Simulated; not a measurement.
# How long does CCSD(T) take for CH5IN2Si?

CH5IN2Si (SMILES NC(I)=N[SiH3]) has 10 atoms, and is taken here as neutral and with spin multiplicity 1. A run at the CCSD(T)/def2-TZVPP level (255 basis functions) needed 6.0 min, on 4 threads of an Arm Neoverse V1.

Neighbour distances include: C–I 2.21 Å, Si–N 1.72 Å, C–N 1.24 to 1.34 Å, Si–H 1.48 to 1.49 Å. Single points, computed with an electronic-structure code. Settings: core potential. Each run used 4 threads of an Arm Neoverse V1.

| Method | Basis | Energy (hartree) | Correlation energy (hartree) | HOMO–LUMO gap (eV) | Dipole (D) | Wall time | Notes |
| --- | --- | --- | --- | --- | --- | --- | --- |
| LDA | def2-TZVPP (255 functions) | −735.07391 | – | 4.03 | – | 1.6 s |  |
| revPBE-D4 | def2-TZVPP (255 functions) | −737.87393 | – | 4.07 | – | 2.5 s |  |
| B97M-V | def2-TZVPP (255 functions) | −737.80138 | – | 4.55 | – | 12 s |  |
| r²SCAN-D4 | def2-TZVPP (255 functions) | −737.91926 | – | 4.47 | 2.74 | 7.0 s | also forces |
| CAM-B3LYP-D4 | def2-TZVPP (255 functions) | −737.85435 | – | 8.28 | – | 5.0 s |  |
| HSE06-D4 | def2-TZVPP (255 functions) | −737.61531 | – | 5.27 | – | 4.5 s |  |
| PBE0-D4 | def2-TZVPP (255 functions) | −737.63152 | – | 6.04 | – | 4.2 s |  |
| B2PLYP | def2-TZVPP (255 functions) | −737.50075 | – | – | – | 8.5 s | 12 frozen orbitals |
| MP2 | def2-QZVPP (473 functions) | −736.78898 | −1.41743 | – | – | 29 s | 12 frozen orbitals |
| RPA@PBE | def2-TZVPP (255 functions) | −737.04697 | −1.75707 | – | – | 9.5 s | 12 frozen orbitals |
| CCSD(T) | def2-TZVPP (255 functions) | −736.59035 | −1.23598 | – | – | 6.0 min | 12 frozen orbitals |

With matching settings and hardware, B2PLYP/def2-TZVPP took about 5.2 times as long as LDA/def2-TZVPP, RPA@PBE/def2-TZVPP about 5.8 times and CCSD(T)/def2-TZVPP about 220 times. No ratio to LDA/def2-TZVPP is drawn for r²SCAN-D4/def2-TZVPP or MP2/def2-QZVPP, since the runs differ in settings.

The CCSD(T)/def2-TZVPP run was launched with `dft run in.yaml --threads 4 --pin off --events-out ev --progress --plain --max-ram 10444MiB`.

Times are wall-clock times, each measured once on a host shared with other jobs, which makes it rough. The program was a development build of December 2026, and later builds may differ in speed. Unless noted, its times include a search for a lower state from other starts. Results belong to these settings; their convergence is not shown here.
